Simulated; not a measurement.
What PBE and RPA@PBE cost for MnNH2

MnNH2 has 4 atoms, and is taken here with a charge of +1 and with spin multiplicity 2. A run at the RPA@PBE/def2-TZVPP level (123 basis functions) took 59 s, on one NVIDIA H100 GPU and 2 threads of an AMD EPYC 7R13 (Zen 3).

Neighbour distances: Mn–N 1.75 Å, N–H 1.01 Å. Single points, computed with an electronic-structure code. Settings: def2-TZVPP (123 functions); unrestricted.

Method     Energy (hartree)  Correlation energy (hartree)  Wall time  Hardware                                            Notes
PBE        −1206.33946       –                             54 s       1 × NVIDIA H100 + 2 threads, AMD EPYC 7R13 (Zen 3)
r²SCAN     −1206.58843       –                             97 s       1 × NVIDIA H100 + 2 threads, AMD EPYC 7R13 (Zen 3)  also forces
HF         −1205.09082       –                             83 s       1 thread, AMD EPYC 7R13 (Zen 3)
B3LYP      −1206.66223       –                             22 s       1 × NVIDIA H100 + 2 threads, AMD EPYC 7R13 (Zen 3)
CAM-B3LYP  −1206.66266       –                             47 s       1 × NVIDIA H100 + 2 threads, AMD EPYC 7R13 (Zen 3)
ωB97M-V    −1206.52583       –                             3.0 min    1 × NVIDIA H100 + 2 threads, AMD EPYC 7R13 (Zen 3)  also forces
B2PLYP     −1206.30787       –                             26 s       1 × NVIDIA H100 + 2 threads, AMD EPYC 7R13 (Zen 3)  10 frozen orbitals
RPA@PBE    −1205.68596       −0.69932                      59 s       1 × NVIDIA H100 + 2 threads, AMD EPYC 7R13 (Zen 3)  10 frozen orbitals

No ratio to PBE is drawn for the higher levels, because of different settings or searches for a lower state. ⟨S²⟩ of the unrestricted determinant reaches 2.70, against 0.75 for a pure spin state.

The RPA@PBE run was launched with:
    dft run in.yaml --threads 2 --pin off --events-out ev --progress --plain --max-ram 24576MiB --backend cuda --devices 0, --max-vram 18GiB

Times are wall-clock times, each measured once on a host shared with other jobs, which makes it rough. Other jobs may have used the GPU too. The times of the program are those of a development build of December 2026. Unless noted, its times include a search for a lower state from other starts. Results belong to these settings; their convergence is not shown here.
